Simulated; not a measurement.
# The cost of calculations on Si2H2O2F

Si2H2O2F (SMILES O[Si]O[SiH+]F) has 7 atoms, and is taken here with a charge of +1 and with spin multiplicity 1. A run at the r²SCAN-D4/def2-SVP level (88 basis functions) needed 4.5 s, on 1 thread of an Arm Neoverse N1. Every run below took under ten seconds.

Neighbour distances: Si–F 1.57 Å, Si–O 1.53 to 1.96 Å, Si–H 1.43 Å, O–H 0.96 Å. Single points, run with an electronic-structure code. Hardware for each run: 1 thread of an Arm Neoverse N1.

| Method | Basis | Energy (hartree) | HOMO–LUMO gap (eV) | Wall time | Notes |
| --- | --- | --- | --- | --- | --- |
| r²SCAN-D4 | def2-SVP (88 functions) | −829.76417 | 4.29 | 4.5 s | no search from other starts |
| HF | STO-3G (35 functions) | −817.95138 | – | 0.34 s |  |

No cost ratio is given, since the runs differ in settings.

The r²SCAN-D4/def2-SVP run was launched with `dft run input.yaml --threads 1 --pin off --max-ram 2610MiB --events-out events.jsonl --progress --plain --runs-dir runs`.

Times are wall-clock times, each measured once on a shared host, where other jobs can slow it. The times of the program are those of a development build of December 2026. Unless noted, its times include a search for a lower state from other starts. Results belong to these settings; their convergence is not shown here.
